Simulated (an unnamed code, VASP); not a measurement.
# MgSi11O23 at 4 levels of theory: results, times and hardware

The system is a supercell of composition MgSi11O23. A run at the HSE06 level (35 atoms, 1×1×1 shifted k mesh) took 21 s in the unnamed code, on 8 threads of an Arm Neoverse V2, building on an earlier run.

Cell: 35 atoms, edges of 7.454, 7.454 and 10.042 Å, angles of 70.3°, 70.3° and 71.4°, 13.75 Å³ per atom. Single points with forces, run with the unnamed code. Settings: a 1×1×1 shifted k mesh; no spin polarisation. Hardware for each run: 8 threads of an Arm Neoverse V2.

| Method | Basis | Gap (eV) | Largest force (eV/Å) | Wall time | Notes |
| --- | --- | --- | --- | --- | --- |
| LDA | PAW (an earlier set), 420 eV | 3.91 | 0.482 | 2.5 s |  |
| PBE | PAW (an earlier set), 550 eV | 4.03 | 0.011 | 3.4 s |  |
| r²SCAN | PAW (an earlier set), 500 eV | 4.68 | 0.503 | 4.8 s |  |
| HSE06 | PAW (an earlier set), 420 eV | 5.82 | 0.622 | 21 s | started from an earlier run; also populations and analysis of states |

No ratio to PBE is drawn for r²SCAN or HSE06, since the runs differ in settings. From LDA to HSE06 the gap goes from 3.91 to 5.82 eV.

Cell: 35 atoms, edges of 7.454, 7.454 and 10.042 Å, angles of 70.3°, 70.3° and 71.4°, 13.75 Å³ per atom. Its atoms' positions may differ from those above. Single points with forces and stress, run with VASP 6.6.1. Settings: no spin polarisation.

| Method | Basis | k mesh | Gap (eV) | Pressure (GPa) | Largest force (eV/Å) | Hardware | Notes |
| --- | --- | --- | --- | --- | --- | --- | --- |
| PBE | PAW (Mg, O, Si), 520 eV | 2×2×2 shifted | 4.01 | 0.3 | 0.126 | 1 MPI rank, Intel Xeon |  |
| r²SCAN | PAW (Mg, O, Si), 580 eV | 1×1×1 shifted | 4.66 | −4.7 | 0.425 | 1 MPI rank, AMD EPYC (Zen 5) | symmetry off |
| HSE06 | PAW (Mg, O, Si), 520 eV | 1×1×1 shifted | 5.80 | −4.9 | 0.547 | 1 MPI rank, AMD EPYC 7R13 (Zen 3) | PRECFOCK = Fast; also fields on a grid |

The HSE06 (unnamed code) run was launched with `dft run input.yaml --threads 8 --pin off --max-ram 18841MiB --backend cpu --events-out ev --progress --plain --runs-dir out`.

Each time is the wall time of a single run on a shared host, where other jobs can slow it. The unnamed code was a development build of December 2026, and later builds may differ in speed. Gaps lie between the cell's highest filled and lowest empty level on the k mesh. The 1×1×1 mesh is coarse, and a denser one would cost more. Results belong to these settings; their convergence is not shown here.
